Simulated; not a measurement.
# What LDA and CCSD(T) cost for B2O3

B2O3 has 5 atoms, and is taken here as neutral and with spin multiplicity 1. A run at the CCSD(T)/def2-TZVPP level (155 basis functions) finished in 15 s, on 4 threads of an Arm Neoverse V2, building on an earlier run. Every run below took under a minute.

Neighbour distances: O–O 1.65 Å, B–O 1.31 to 1.35 Å. Single points, computed with an electronic-structure code. Settings: no search from other starts; started from an earlier run. Hardware for each run: 4 threads of an Arm Neoverse V2.

| Method | Basis | Energy (hartree) | Correlation energy (hartree) | HOMO–LUMO gap (eV) | Wall time | Notes |
| --- | --- | --- | --- | --- | --- | --- |
| LDA | def2-TZVP (155 functions) | −273.29816 | – | 0.86 | 0.45 s |  |
| revPBE-D4 | def2-TZVP (155 functions) | −275.37024 | – | 1.30 | 0.70 s |  |
| r²SCAN-D4 | def2-TZVP (155 functions) | −275.29722 | – | 1.77 | 1.4 s |  |
| PBE0-D4 | def2-TZVP (155 functions) | −275.12567 | – | 4.00 | 0.90 s |  |
| CCSD(T) | def2-TZVPP (155 functions) | −274.93245 | −0.90844 | – | 15 s | 5 frozen orbitals |

No ratio to LDA/def2-TZVP is drawn for r²SCAN-D4/def2-TZVP, PBE0-D4/def2-TZVP or CCSD(T)/def2-TZVPP, because of different settings or a start from an earlier run.

The CCSD(T)/def2-TZVPP run was launched with `dft run in.yaml --threads 4 --pin off --events-out ev --progress --plain --max-ram 3916MiB`.

Times are wall-clock times, each measured once on a shared host, where other jobs can slow it. The times of the program are those of a development build of December 2026. Results belong to these settings; their convergence is not shown here.
